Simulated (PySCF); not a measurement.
# Timings for BSi3H9O4: CAM-B3LYP and PBE0

BSi3H9O4 (SMILES O[Si](O)(O)OB([SiH3])[SiH3]) has 17 atoms, and is taken here as neutral and with spin multiplicity 1. An NMR calculation at the PBE0/pcSseg-1 level (202 basis functions) finished in 25 s in PySCF, on 1 thread of an Intel Xeon 6975P-C (Granite Rapids). Every run below took under a minute.

Neighbour distances include: Si–O 1.62 to 1.63 Å, B–Si 1.99 Å, B–O 1.33 Å, Si–H 1.47 to 1.48 Å. NMR calculations, run with PySCF 2.14.0 (with in-house routines). Settings: density fitting. Hardware for each run: 1 thread of an Intel Xeon 6975P-C (Granite Rapids).
- CAM-B3LYP (STO-3G, 61 functions): 6.6 s; mean H shielding 32.78 ppm, HOMO–LUMO gap 9.34 eV
- PBE0 (pcSseg-1, 202 functions; also field gradients): 25 s; mean H shielding 28.68 ppm, HOMO–LUMO gap 5.39 eV

No cost ratio is given, since the runs differ in settings.

Times are wall-clock times, each measured once on a shared host, where other jobs can slow it. Results belong to these settings; their convergence is not shown here.
